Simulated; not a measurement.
# What r²SCAN and CCSD(T) cost for C4H11GeN

C4H11GeN (SMILES [GeH3][CH]1CCNC1) has 17 atoms, and is taken here as neutral and with spin multiplicity 1. A run at the CCSD(T)/def2-SVP level (157 basis functions) finished in 46 s, on 4 threads of an Arm Neoverse V2.

Neighbour distances include: Ge–C 1.98 Å, C–N 1.46 to 1.47 Å, C–C 1.55 to 1.56 Å, Ge–H 1.55 Å. Single points, computed with an electronic-structure code. Each run used 4 threads of an Arm Neoverse V2.

| Method | Basis | Energy (hartree) | Correlation energy (hartree) | Wall time | Notes |
| --- | --- | --- | --- | --- | --- |
| MP2 | def2-TZVPP (357 functions) | −2288.90742 | −1.16362 | 10 s | 14 frozen orbitals |
| CCSD(T) | def2-SVP (157 functions) | −2288.31270 | −1.06534 | 46 s | 14 frozen orbitals |

No cost ratio is given, since the runs differ in settings.

Another geometry was used too. Neighbour distances include: Ge–C 1.97 Å, C–N 1.45 to 1.46 Å, C–C 1.54 to 1.55 Å, Ge–H 1.49 to 1.50 Å. Single point, computed with an electronic-structure code. Settings: def2-SVP (157 functions); no search from other starts. r²SCAN-D4 took 2.2 s on 4 threads of an Arm Neoverse V2. Result: energy −2290.22304 hartree.

The CCSD(T)/def2-SVP run was launched with `dft run input.yaml --threads 4 --pin off --max-ram 7830MiB --events-out events.jsonl --progress --plain --runs-dir runs`.

Times are wall-clock times, each measured once on a host shared with other jobs, which makes it rough. The program was a development build of December 2026, and later builds may differ in speed. Unless noted, its times include a search for a lower state from other starts. The results hold for the settings shown, and need not be converged.
